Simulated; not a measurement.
The cost of calculations on YSi11HO24

The system is a supercell of composition YSi11HO24 with a charge of −1 per cell. A run at the HSE06 level (37 atoms, 1×1×1 shifted k mesh) took 57 s, on 8 threads of an Arm Neoverse V2, building on an earlier run. Every run below took under a minute.

Cell: 37 atoms, edges of 7.454, 7.454 and 10.042 Å, angles of 70.3°, 70.3° and 71.4°, 13.00 Å³ per atom. Single points with forces, computed with an electronic-structure code. Settings: a 1×1×1 shifted k mesh; spin-polarised; total moment held. Hardware for each run: 8 threads of an Arm Neoverse V2.

Method  Basis                         Gap (eV)  Largest force (eV/Å)  Net moment (μB)  Wall time  Notes
PBE     PAW (an earlier set), 550 eV  2.47      0.028                 1.00             7.5 s
r²SCAN  PAW (an earlier set), 500 eV  3.38      0.529                 1.00             11 s
HSE06   PAW (an earlier set), 420 eV  4.24      0.643                 1.00             57 s       started from an earlier run; also populations, field gradients and analysis of states

No ratio to PBE is drawn for r²SCAN or HSE06, since the runs differ in settings.

The HSE06 run was launched with:
    dft run input.yaml --threads 8 --pin off --max-ram 19783MiB --backend cpu --events-out ev --progress --plain --runs-dir out

Each time is the wall time of a single run on a host shared with other jobs, which makes it rough. The times of the program are those of a development build of December 2026. With spin, its times can include a search for a lower state. Gaps lie between the cell's highest filled and lowest empty level on the k mesh. The 1×1×1 mesh is coarse, and a denser one would cost more. The results hold for the settings shown, and need not be converged.
